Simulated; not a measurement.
# How long does PBE0 take for SiPH4O?

SiPH4O (SMILES O[SiH2][PH-]) has 7 atoms, and is taken here with a charge of −1 and with spin multiplicity 3, which need not be its ground state. A run at the PBE0/def2-TZVPD level (162 basis functions) took 11 s, on 2 threads of an Arm Neoverse V1.

Neighbour distances include: Si–P 2.19 Å, Si–O 1.76 Å, P–H 1.45 Å, Si–H 1.52 Å. Single point, run with an electronic-structure code. Settings: def2-TZVPD (162 functions); unrestricted. PBE0 took 11 s on 2 threads of an Arm Neoverse V1. Result: energy −708.15976 hartree.

Another geometry was used too. Neighbour distances include: Si–P 2.15 Å, Si–O 1.66 Å, P–H 1.35 Å, Si–H 1.48 Å. Single point, run with an electronic-structure code. Settings: def2-SVPD (103 functions); unrestricted; no search from other starts. r²SCAN-D4 took 3.6 s on 2 threads of an Arm Neoverse V1. Result: energy −708.09084 hartree.

The PBE0/def2-TZVPD run was launched with `dft run input.yaml --threads 2 --pin off --max-ram 4350MiB --events-out events.jsonl --progress --plain --runs-dir runs`.

Times are wall-clock times, each measured once on a host shared with other jobs, which makes it rough. The times of the program are those of a development build of December 2026. Unless noted, its times include a search for a lower state from other starts. Results belong to these settings; their convergence is not shown here.
